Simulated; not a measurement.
# Timings for C10H10ClF13Si: PBE, PBE0 and more

C10H10ClF13Si has 35 atoms, and is taken here with a charge of +1 and with spin multiplicity 2. A run at the PBE0-D4/def2-TZVP level (847 basis functions) finished in 33 s, on one NVIDIA H100 GPU and 2 threads of an AMD EPYC 7R13 (Zen 3). Every run below took under a minute.

Neighbour distances include: Si–Cl 2.09 Å, Si–C 1.87 to 1.88 Å, C–F 1.33 to 1.36 Å, C–C 1.52 to 1.56 Å. Single points, run with an electronic-structure code. Settings: unrestricted. Each one ran with one NVIDIA H100 GPU and 2 threads of an AMD EPYC 7R13 (Zen 3).
- PBE-D4 (def2-TZVP, 847 functions; no search from other starts; density fitting; started from an earlier run): 27 s; energy −2433.21919 hartree
- B3LYP (6-31G*, 378 functions; also forces): 35 s; energy −2434.40017 hartree
- PBE0-D4 (def2-TZVP, 847 functions; no search from other starts; density fitting): 33 s; energy −2433.28098 hartree

No ratio to PBE-D4/def2-TZVP is drawn for B3LYP/6-31G* or PBE0-D4/def2-TZVP, since the runs differ in settings. A busy host probably lengthened the runs of PBE-D4/def2-TZVP and PBE0-D4/def2-TZVP.

The PBE0-D4/def2-TZVP run was launched with `dft run in.yaml --threads 2 --pin off --events-out ev --progress --plain --max-ram 32768MiB --backend cuda --devices 0, --max-vram 18GiB`.

Times are wall-clock times, each measured once on a shared host, where other jobs can slow it. Other jobs may have used the GPU too. The times of the program are those of a development build of December 2026. Unless noted, its times include a search for a lower state from other starts. The results hold for the settings shown, and need not be converged.
